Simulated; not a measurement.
# SiH2BrCl3: results and run times by method

SiH2BrCl3 has 7 atoms, and is taken here as neutral and with spin multiplicity 1. A run at the CCSD(T)/def2-TZVPP level (244 basis functions) finished in 1.7 min, on 8 threads of an Arm Neoverse V2. Every run below took under five minutes.

Neighbour distances: Si–Cl 2.03 to 2.04 Å, Br–H 1.42 Å, Si–H 1.47 Å. No bond of normal length joins SiHCl3 and HBr, which come within 2.76 Å. The geometry need not be a minimum. Single points, computed with an electronic-structure code. Each one ran with 8 threads of an Arm Neoverse V2.

| Method | Basis | Energy (hartree) | Correlation energy (hartree) | HOMO–LUMO gap (eV) | Wall time | Notes |
| --- | --- | --- | --- | --- | --- | --- |
| BLYP-D4 | def2-TZVPP (244 functions) | −4245.68728 | – | – | 1.4 s |  |
| PBE-D4 | def2-TZVPP (244 functions) | −4244.56768 | – | – | 1.2 s |  |
| B97M-V | def2-TZVPP (244 functions) | −4244.77185 | – | – | 4.8 s |  |
| r²SCAN-D4 | def2-TZVPP (244 functions) | −4245.53509 | – | – | 2.6 s |  |
| HF | STO-3G (56 functions) | −4195.30586 | – | – | 0.15 s |  |
| B3LYP-D4 | def2-TZVPP (244 functions) | −4245.76852 | – | – | 2.1 s |  |
| PBE0-D4 | def2-TZVPP (244 functions) | −4244.79738 | – | 8.55 | 2.4 s |  |
| ωB97M-V | def2-TZVPP (244 functions) | −4245.43256 | – | – | 5.5 s |  |
| B2PLYP | def2-TZVPP (244 functions) | −4244.76970 | – | – | 3.1 s | 29 frozen orbitals |
| MP2 | def2-QZVPP (429 functions) | −4242.68633 | −1.36299 | – | 10 s | 29 frozen orbitals |
| RPA@PBE | def2-TZVPP (244 functions) | −4242.73174 | −1.57180 | – | 2.7 s | 29 frozen orbitals |
| CCSD(T) | def2-TZVPP (244 functions) | −4242.30325 | −1.07688 | – | 1.7 min | 29 frozen orbitals |

With matching settings and hardware, B2PLYP/def2-TZVPP took about 2.6 times as long as PBE-D4/def2-TZVPP, RPA@PBE/def2-TZVPP about 2.2 times and CCSD(T)/def2-TZVPP about 84 times. No ratio to PBE-D4/def2-TZVPP is drawn for MP2/def2-QZVPP, since the runs differ in settings.

The CCSD(T)/def2-TZVPP run was launched with `dft run in.yaml --threads 8 --pin off --events-out ev --progress --plain --max-ram 19148MiB`.

Each time is the wall time of a single run on a host shared with other jobs, which makes it rough. The times of the program are those of a development build of December 2026. Unless noted, its times include a search for a lower state from other starts. The results hold for the settings shown, and need not be converged.
